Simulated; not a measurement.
# Timings for C2H8N: PBE, CCSD(T) and more

C2H8N has 11 atoms, and is taken here with a charge of +1 and with spin multiplicity 1. A run at the CCSD(T)/def2-TZVPP level (205 basis functions) finished in 63 s, on 2 threads of an Arm Neoverse V2. Every run below took under five minutes.

Neighbour distances: C–N 1.27 Å, N–H 1.02 to 1.03 Å, C–H 1.09 Å. No bond of normal length joins CH4 and CH4N, which come within 2.01 Å. Single points, run with an electronic-structure code. Settings: def2-TZVPP (205 functions). Hardware for each run: 2 threads of an Arm Neoverse V2.

| Method | Energy (hartree) | Correlation energy (hartree) | HOMO–LUMO gap (eV) | Wall time | Notes |
| --- | --- | --- | --- | --- | --- |
| PBE-D4 | −135.36394 | – | – | 2.0 s |  |
| r²SCAN-D4 | −135.46235 | – | – | 3.5 s |  |
| B3LYP-D4 | −135.56760 | – | – | 2.8 s |  |
| PBE0-D4 | −135.38276 | – | 7.07 | 2.7 s |  |
| ωB97M-V | −135.46519 | – | – | 8.0 s |  |
| CCSD(T) | −135.26561 | −0.62229 | – | 63 s | 3 frozen orbitals |

At the same numerical settings on the same kind of machine, r²SCAN-D4 took about 1.8 times as long as PBE-D4, ωB97M-V about 4.1 times and CCSD(T) about 32 times.

The CCSD(T) run was launched with `dft run in.yaml --threads 2 --pin off --events-out ev --progress --plain --max-ram 4352MiB`.

Times are wall-clock times, each measured once on a host shared with other jobs, which makes it rough. The times of the program are those of a development build of December 2026. Unless noted, its times include a search for a lower state from other starts. The results hold for the settings shown, and need not be converged.
